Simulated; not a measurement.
# The cost of calculations on C2H6MgSe

C2H6MgSe has 10 atoms, and is taken here with a charge of +1 and with spin multiplicity 2. A run at the PBE0-D4/def2-TZVP level (178 basis functions) finished in 9.0 s, on 4 threads of an Arm Neoverse V2, building on an earlier run.

Neighbour distances: Mg–Se 2.44 Å, C–Se 1.97 Å, Mg–C 2.09 Å, C–H 1.10 Å. Single points, computed with an electronic-structure code. Settings: def2-TZVP (178 functions); unrestricted; no search from other starts; started from an earlier run. Each run used 4 threads of an Arm Neoverse V2.

| Method | Energy (hartree) | Wall time |
| --- | --- | --- |
| PBE-D4 | −2680.62326 | 2.8 s |
| r²SCAN-D4 | −2681.12811 | 8.5 s |
| PBE0-D4 | −2680.72766 | 9.0 s |

No ratio to PBE-D4 is drawn for r²SCAN-D4 or PBE0-D4, because of a start from an earlier run.

The PBE0-D4 run was launched with `dft run in.yaml --threads 4 --pin off --events-out ev --progress --plain --max-ram 3916MiB`.

Each time is the wall time of a single run on a host shared with other jobs, which makes it rough. The program was a development build of December 2026, and later builds may differ in speed. The results hold for the settings shown, and need not be converged.
